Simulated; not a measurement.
# What HF and r²SCAN cost for C2H8BeSi

C2H8BeSi (SMILES [BeH][SiH2]CC) has 12 atoms, and is taken here as neutral and with spin multiplicity 1. A run at the r²SCAN-D4/def2-SVP level (95 basis functions) needed 2.0 s, on 2 threads of an Arm Neoverse V1. Every run below took under ten seconds.

Neighbour distances include: Si–C 1.92 Å, Be–Si 2.17 Å, C–C 1.52 Å, Si–H 1.48 Å. Single points, run with an electronic-structure code. Hardware for each run: 2 threads of an Arm Neoverse V1.
- r²SCAN-D4 (def2-SVP, 95 functions; no search from other starts): 2.0 s; energy −384.96250 hartree
- HF (STO-3G, 32 functions): 0.14 s; energy −379.49875 hartree

No cost ratio is given, since the runs differ in settings.

The r²SCAN-D4/def2-SVP run was launched with `dft run input.yaml --threads 2 --pin off --max-ram 4350MiB --events-out events.jsonl --progress --plain --runs-dir runs`.

Times are wall-clock times, each measured once on a host shared with other jobs, which makes it rough. The program was a development build of December 2026, and later builds may differ in speed. Unless noted, its times include a search for a lower state from other starts. The results hold for the settings shown, and need not be converged.
